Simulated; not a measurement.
# In3BAs4 at 3 levels of theory: results, times and hardware

The system is a crystal of composition In3BAs4. A run at the HSE06 level (8 atoms, 4×4×2 k mesh) needed 4.2 min, on 4 threads of an Arm Neoverse V2. Every run below took under five minutes.

Cell: 8 atoms, space group Cm, edges of 7.072, 7.072 and 7.143 Å, angles of 98.6°, 98.6° and 33.5°, 24.32 Å³ per atom. Single points with forces, stress and bands on a path, computed with an electronic-structure code. Settings: no spin polarisation. Hardware for each run: 4 threads of an Arm Neoverse V2.

| Method | Basis | k mesh | Gap (eV) | Pressure (GPa) | Largest force (eV/Å) | Wall time |
| --- | --- | --- | --- | --- | --- | --- |
| PBE | PAW, 420 eV | 6×6×4 | none | 2.0 | 0.200 | 26 s |
| r²SCAN | PAW, 500 eV | 6×6×4 | 0.04 | 0.0 | 0.003 | 39 s |
| HSE06 | PAW, 420 eV | 4×4×2 | 0.22 | −0.4 | 0.081 | 4.2 min |

No ratio to PBE is drawn for r²SCAN or HSE06, since the runs differ in settings.

Starting cell: 8 atoms, space group Cm, edges of 7.145, 7.145 and 7.216 Å, angles of 98.6°, 98.6° and 33.5°, 25.08 Å³ per atom. Relaxation of cell and atoms, run with an electronic-structure code. Settings: plane waves to 500 eV with PAW; a 6×6×4 k mesh; no spin polarisation. r²SCAN took 2.7 min on 4 threads of an Arm Neoverse V2. Result: relaxed volume 24.32 Å³/atom, gap 0.04 eV.

The HSE06 run was launched with `dft run input.yaml --threads 4 --pin off --max-ram 6451MiB --backend cpu --events-out ev --progress --plain --runs-dir out`.

Each time is the wall time of a single run on a shared host, where other jobs can slow it. The program was a development build of December 2026, and later builds may differ in speed. Gaps are read on the k mesh, which can miss the band edges. The results hold for the settings shown, and need not be converged.
